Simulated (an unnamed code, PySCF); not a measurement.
What LDA and CCSD(T) cost for C4H10S2

C4H10S2 (SMILES CCSSCC) has 16 atoms, and is taken here as neutral and with spin multiplicity 1. A run at the CCSD(T)/def2-TZVPP level (348 basis functions) finished in 14 s in the unnamed code, on one NVIDIA H100 GPU and 2 threads of an AMD EPYC 7R13 (Zen 3).

Neighbour distances: S–S 2.03 Å, C–S 1.82 Å, C–C 1.51 Å, C–H 1.09 Å. Single points, run with the unnamed code. Hardware for each run: one NVIDIA H100 GPU and 2 threads of an AMD EPYC 7R13 (Zen 3).

Method     Basis                       Energy (hartree)  Correlation energy (hartree)  HOMO–LUMO gap (eV)  Dipole (D)  Wall time  Notes
LDA        def2-TZVPP (348 functions)  −950.68076        –                             4.35                –           2.9 s
revPBE-D4  def2-TZVPP (348 functions)  −954.77833        –                             4.49                –           3.1 s
B97M-V     def2-TZVPP (348 functions)  −954.73140        –                             5.11                –           7.5 s
r²SCAN-D4  def2-TZVPP (348 functions)  −954.77760        –                             4.91                2.11        4.3 s      also forces
HSE06-D4   def2-TZVPP (348 functions)  −954.44208        –                             5.86                –           3.3 s
LC-ωPBE    def2-TZVPP (348 functions)  −954.60351        –                             11.66               –           3.2 s
PBE0-D4    def2-TZVPP (348 functions)  −954.46775        –                             6.64                –           4.3 s
B2PLYP     def2-TZVPP (348 functions)  −954.51688        –                             –                   –           4.6 s      14 frozen orbitals
MP2        def2-QZVPP (668 functions)  −953.61347        −1.13794                      –                   –           6.5 s      14 frozen orbitals
RPA@PBE    def2-TZVPP (348 functions)  −954.16923        −1.79230                      –                   –           5.0 s      14 frozen orbitals
CCSD(T)    def2-TZVPP (348 functions)  −953.62827        −1.18288                      –                   –           14 s       14 frozen orbitals

No ratio to LDA/def2-TZVPP is drawn for the higher levels, because of different settings or a GPU on a shared host.

Another geometry was used too. Neighbour distances: S–S 2.03 Å, C–S 1.84 Å, C–C 1.51 Å, C–H 1.09 Å. Single points, run with PySCF 2.14.0. Settings: 6-31G* (112 functions). Each run used 1 thread of an Intel Xeon at 2.7 GHz.

Method  Energy (hartree)  HOMO–LUMO gap (eV)  Dipole (D)  Notes
M06-L   −954.75624        4.99                2.18
PBE0    −954.31987        6.70                2.23
B2PLYP  −954.28791        –                   –           14 frozen orbitals

The CCSD(T)/def2-TZVPP run was launched with:
    dft run in.yaml --threads 2 --pin off --events-out ev --progress --plain --max-ram 22528MiB --backend cuda --devices 0, --max-vram 18GiB

Times are wall-clock times, each measured once on a host shared with other jobs, which makes it rough. Other jobs may have used the GPU too. The times of the unnamed code are those of a development build of December 2026. Unless noted, its times include a search for a lower state from other starts. The results hold for the settings shown, and need not be converged.
